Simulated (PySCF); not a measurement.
# How long does B3LYP take for C2H2I?

C2H2I (SMILES C#C.[I]) has 5 atoms, and is taken here as neutral and with spin multiplicity 2. A run at the B3LYP-D3(BJ)/def2-TZVP level (124 basis functions) took 3.5 s in PySCF, on 1 thread of an AMD EPYC 7B13 (Zen 3).

Neighbour distances: C–C 1.21 Å, C–H 1.08 Å. No bond of normal length joins C2H2 and I, which come within 3.12 Å. Single points, run with PySCF 2.14.0 (with in-house routines). Settings: def2-TZVP (124 functions); unrestricted; density fitting; core potential. Hardware for each run: 1 thread of an AMD EPYC 7B13 (Zen 3).
- LDA: 5.7 s; energy −373.89948 hartree, dipole 2.25 D
- PBE-D3(BJ): 6.5 s; energy −374.92997 hartree, dipole 2.15 D
- r²SCAN-D3(BJ): 9.9 s; energy −375.11110 hartree, dipole 2.07 D
- B3LYP-D3(BJ): 3.5 s; energy −375.15361 hartree, dipole 1.95 D
- HSE06: 7.5 s; energy −374.96215 hartree, dipole 1.90 D
- PBE0-D3(BJ): 3.9 s; energy −374.95879 hartree, dipole 1.85 D

With matching settings and hardware, PBE0-D3(BJ) took about 0.59 times as long as PBE-D3(BJ). A ratio under one can come from fewer iterations or a quieter host. No ratio to PBE-D3(BJ) is drawn for r²SCAN-D3(BJ), since the runs differ in settings.

Each time is the wall time of a single run on a host shared with other jobs, which makes it rough. The results hold for the settings shown, and need not be converged.
